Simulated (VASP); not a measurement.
# What PBE and r²SCAN cost for Au5B3

The system is a crystal of composition Au5B3. A run at the r²SCAN level (8 atoms, 8×8×8 k mesh) took 18 min in VASP, with 1 MPI rank on an AMD EPYC (Zen 5).

Cell: 8 atoms, space group F-43m, edges of 6.630 Å, angles of 60°, 25.76 Å³ per atom. Single points with forces and stress, run with VASP 6.6.1. Settings: an 8×8×8 k mesh; no spin polarisation.

| Method | Basis | Gap (eV) | Pressure (GPa) | Largest force (eV/Å) | Wall time | Hardware |
| --- | --- | --- | --- | --- | --- | --- |
| PBE | PAW (Au, B), 500 eV | none | 0.1 | 0.015 | 4.0 min | 1 MPI rank, Intel Xeon |
| r²SCAN | PAW (Au, B), 550 eV | none | −1.2 | 0.005 | 18 min | 1 MPI rank, AMD EPYC (Zen 5) |

No cost ratio is given, since the runs differ in hardware and settings. The time of r²SCAN includes a first step with PBE, which took 3.9 min.

Each step of the r²SCAN run was launched with `mpirun -np 1 vasp_std > vasp.out`.

Times are wall-clock times, each measured once on a host shared with other jobs, which makes it rough. The results hold for the settings shown, and need not be converged.
